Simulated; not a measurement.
# Al2Cl2F4: results and run times by method

Al2Cl2F4 has 8 atoms, and is taken here as neutral and with spin multiplicity 1. A run at the CCSD(T)/def2-SVP level (128 basis functions) needed 15 s, on 4 threads of an Arm Neoverse V2. Every run below took under a minute.

Neighbour distances: Al–Cl 2.06 Å, Al–Al 2.75 Å, Al–F 1.63 to 1.80 Å. Single points, computed with an electronic-structure code. Each run used 4 threads of an Arm Neoverse V2.

| Method | Basis | Energy (hartree) | Correlation energy (hartree) | HOMO–LUMO gap (eV) | Dipole (D) | Wall time | Notes |
| --- | --- | --- | --- | --- | --- | --- | --- |
| BLYP-D4 | def2-TZVPP (292 functions) | −1805.37360 | – | 6.41 | – | 3.3 s |  |
| revPBE-D4 | def2-TZVPP (292 functions) | −1804.96311 | – | 6.67 | – | 3.3 s |  |
| B97M-V | def2-TZVPP (292 functions) | −1804.88801 | – | 7.26 | – | 15 s |  |
| r²SCAN-D4 | def2-TZVPP (292 functions) | −1805.12217 | – | 7.46 | 0.72 | 9.0 s | also forces |
| CAM-B3LYP-D4 | def2-TZVPP (292 functions) | −1805.35491 | – | 11.20 | – | 7.5 s |  |
| HSE06-D4 | def2-TZVPP (292 functions) | −1804.43302 | – | 8.15 | – | 7.5 s |  |
| PBE0-D4 | def2-TZVPP (292 functions) | −1804.47661 | – | 8.93 | – | 7.0 s |  |
| PBE-QIDH | def2-TZVPP (292 functions) | −1804.09816 | – | – | – | 11 s | 24 frozen orbitals |
| MP2 | def2-TZVPP (292 functions) | −1802.87831 | −1.51938 | – | – | 6.5 s | 24 frozen orbitals |
| RPA@PBE | def2-TZVPP (292 functions) | −1803.57184 | −2.31079 | – | – | 10 s | 24 frozen orbitals |
| CCSD(T) | def2-SVP (128 functions) | −1801.53565 | −1.17299 | – | – | 15 s | 24 frozen orbitals |

On like hardware and at like settings, PBE-QIDH/def2-TZVPP took about 3.2 times as long as BLYP-D4/def2-TZVPP, MP2/def2-TZVPP about 2.0 times and RPA@PBE/def2-TZVPP about 3.0 times. No ratio to BLYP-D4/def2-TZVPP is drawn for r²SCAN-D4/def2-TZVPP or CCSD(T)/def2-SVP, since the runs differ in settings.

The CCSD(T)/def2-SVP run was launched with `dft run in.yaml --threads 4 --pin off --events-out ev --progress --plain --max-ram 11315MiB`.

Each time is the wall time of a single run on a host shared with other jobs, which makes it rough. The times of the program are those of a development build of December 2026. Unless noted, its times include a search for a lower state from other starts. The results hold for the settings shown, and need not be converged.
